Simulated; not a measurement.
# CH2BO at 6 levels of theory: results, times and hardware

CH2BO (SMILES B#C[OH2+]) has 5 atoms, and is taken here with a charge of +1 and with spin multiplicity 1. A run at the CCSD(T)/def2-TZVPP level (121 basis functions) took 13 s, on 2 threads of an Arm Neoverse V1.

Neighbour distances: C–O 1.37 Å, B–C 1.44 Å, O–H 0.98 Å. Single points, run with an electronic-structure code. Settings: def2-TZVPP (121 functions). Each one ran with 2 threads of an Arm Neoverse V1.

| Method | Energy (hartree) | Correlation energy (hartree) | HOMO–LUMO gap (eV) | Wall time | Notes |
| --- | --- | --- | --- | --- | --- |
| PBE-D4 | −138.67643 | – | – | 1.0 s |  |
| r²SCAN-D4 | −138.75667 | – | – | 1.9 s |  |
| B3LYP-D4 | −138.84349 | – | – | 0.95 s |  |
| PBE0-D4 | −138.66777 | – | 2.84 | 0.90 s |  |
| ωB97M-V | −138.78398 | – | – | 4.3 s |  |
| CCSD(T) | −138.57929 | −0.54169 | – | 13 s | 3 frozen orbitals |

On like hardware and at like settings, r²SCAN-D4 took about 1.9 times as long as PBE-D4, ωB97M-V about 4.3 times and CCSD(T) about 13 times. No ratio to PBE-D4 is drawn for B3LYP-D4 or PBE0-D4, because of a very short run. The T1 diagnostic reaches 0.060, so coupled cluster is less dependable here than usual.

The CCSD(T) run was launched with `dft run in.yaml --threads 2 --pin off --events-out ev --progress --plain --max-ram 4352MiB`.

Each time is the wall time of a single run on a host shared with other jobs, which makes it rough. The program was a development build of December 2026, and later builds may differ in speed. Unless noted, its times include a search for a lower state from other starts. The results hold for the settings shown, and need not be converged.
